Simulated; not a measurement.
# Timings for CH6AsCuSe: PBE, CCSD(T) and more

CH6AsCuSe has 10 atoms, and is taken here as neutral and with spin multiplicity 1. A run at the CCSD(T)/def2-SVP level (139 basis functions) finished in 25 s, on 4 threads of an Arm Neoverse V2, building on an earlier run.

Neighbour distances include: Cu–Se 2.26 Å, Cu–As 2.28 Å, C–Se 1.99 Å, As–H 1.53 Å. Single points, run with an electronic-structure code. Settings: no search from other starts; started from an earlier run. Hardware for each run: 4 threads of an Arm Neoverse V2.

| Method | Basis | Energy (hartree) | Correlation energy (hartree) | HOMO–LUMO gap (eV) | Wall time | Notes |
| --- | --- | --- | --- | --- | --- | --- |
| PBE-D4 | def2-TZVP (208 functions) | −6318.73162 | – | 2.53 | 2.6 s |  |
| r²SCAN-D4 | def2-TZVP (208 functions) | −6319.66682 | – | 2.86 | 5.5 s |  |
| PBE0-D4 | def2-TZVP (208 functions) | −6318.87417 | – | 4.23 | 4.9 s |  |
| PBE-QIDH | def2-TZVP (208 functions) | −6317.93304 | – | – | 7.0 s | 28 frozen orbitals |
| MP2 | def2-TZVP (208 functions) | −6315.54809 | −1.17737 | – | 4.0 s | 28 frozen orbitals |
| RPA@PBE | def2-TZVP (208 functions) | −6315.97019 | −1.70197 | – | 5.5 s | 28 frozen orbitals |
| CCSD(T) | def2-SVP (139 functions) | −6314.50835 | −0.98778 | – | 25 s | 28 frozen orbitals |

No ratio to PBE-D4/def2-TZVP is drawn for the higher levels, because of different settings or a start from an earlier run.

The CCSD(T)/def2-SVP run was launched with `dft run in.yaml --threads 4 --pin off --events-out ev --progress --plain --max-ram 4787MiB`.

Times are wall-clock times, each measured once on a shared host, where other jobs can slow it. The times of the program are those of a development build of December 2026. The results hold for the settings shown, and need not be converged.
